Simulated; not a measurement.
# The cost of calculations on VSCl3

VSCl3 has 5 atoms, and is taken here with a charge of +1 and with spin multiplicity 2. A run at the PBE0-D4/def2-TZVP level (193 basis functions) finished in 24 s, on 4 threads of an Arm Neoverse V2, building on an earlier run. Every run below took under five minutes.

Neighbour distances: V–Cl 2.12 Å, V–S 1.97 Å. Single points, run with an electronic-structure code. Settings: def2-TZVP (193 functions); unrestricted; no search from other starts; started from an earlier run. Hardware for each run: 4 threads of an Arm Neoverse V2.
- PBE-D4: 19 s; energy −2721.77120 hartree
- r²SCAN-D4: 67 s; energy −2722.55645 hartree
- PBE0-D4: 24 s; energy −2721.85671 hartree

No ratio to PBE-D4 is drawn for r²SCAN-D4 or PBE0-D4, because of a start from an earlier run.

The PBE0-D4 run was launched with `dft run in.yaml --threads 4 --pin off --events-out ev --progress --plain --max-ram 3916MiB`.

Times are wall-clock times, each measured once on a host shared with other jobs, which makes it rough. The program was a development build of December 2026, and later builds may differ in speed. The results hold for the settings shown, and need not be converged.
